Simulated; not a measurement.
# La3Pb at 2 levels of theory: results, times and hardware

The system is a crystal of composition La3Pb. A relaxation of cell and atoms at the r²SCAN level (4 atoms, 10×10×10 k mesh) needed 91 s, on 1 thread of an Arm Neoverse V2.

Starting cell: 4 atoms, space group Pm-3m, edges of 5.073 Å, angles of 90°, 32.65 Å³ per atom. Relaxations of cell and atoms, run with an electronic-structure code. Settings: a 10×10×10 k mesh; no spin polarisation. Each run used 1 thread of an Arm Neoverse V2.
- PBE (plane waves to 420 eV with PAW): 52 s; relaxed volume 32.99 Å³/atom, no gap
- r²SCAN (plane waves to 500 eV with PAW): 91 s; relaxed volume 32.77 Å³/atom, no gap

No ratio is drawn from the two times, since the runs differ in settings.

The r²SCAN run was launched with `dft run input.yaml --threads 1 --pin off --max-ram 2560MiB --backend cpu --events-out ev --progress --plain --runs-dir out`.

Times are wall-clock times, each measured once on a shared host, where other jobs can slow it. The times of the program are those of a development build of December 2026. The results hold for the settings shown, and need not be converged.
